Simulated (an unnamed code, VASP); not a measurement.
# LiSi16C16: results and run times by method

The system is a supercell of composition LiSi16C16 with a charge of +1 per cell. A run at the HSE06 level (33 atoms, 1×1×1 shifted k mesh) took 5.1 min in VASP, with 1 MPI rank on an AMD EPYC (Zen 5).

Cell: 33 atoms, edges of 7.586 Å, angles of 109.5°, 10.18 Å³ per atom. Single points with forces and stress, run with VASP 6.6.1. Settings: a 1×1×1 shifted k mesh; no spin polarisation.
- PBE (plane waves to 650 eV with PAW (C, Li_sv, Si)): 1.8 min with 1 MPI rank on an Intel Xeon Platinum 8481C (Sapphire Rapids); largest force 0.030 eV/Å
- r²SCAN (plane waves to 720 eV with PAW (C, Li_sv, Si); symmetry off; also fields on a grid): 7.9 min with 1 MPI rank on an AMD EPYC (Zen 5); largest force 0.084 eV/Å
- HSE06 (plane waves to 650 eV with PAW (C, Li_sv, Si); PRECFOCK = Fast; symmetry off): 5.1 min with 1 MPI rank on an AMD EPYC (Zen 5); largest force 0.055 eV/Å

No ratio to PBE is drawn for r²SCAN or HSE06, since the runs differ in hardware and settings. The times of r²SCAN and HSE06 include a first step with PBE, which took 98 s and 72 s.

The cell is the same as above. Single points with forces, run with the unnamed code. Settings: a 1×1×1 shifted k mesh; no spin polarisation. Each run used one NVIDIA H100 GPU and 2 threads of an AMD EPYC 7R13 (Zen 3).
- PBE (plane waves to 550 eV with PAW (an earlier set)): gap 3.99 eV, largest force 0.007 eV/Å
- r²SCAN (plane waves to 500 eV with PAW (an earlier set)): gap 4.46 eV, largest force 0.074 eV/Å

Each step of the HSE06 run was launched with `mpirun -np 1 vasp_std > vasp.out`.

Each time is the wall time of a single run on a host shared with other jobs, which makes it rough. The unnamed code was a development build of December 2026. Gaps lie between the cell's highest filled and lowest empty level on the k mesh. The 1×1×1 mesh is coarse, and a denser one would cost more. Results belong to these settings; their convergence is not shown here.
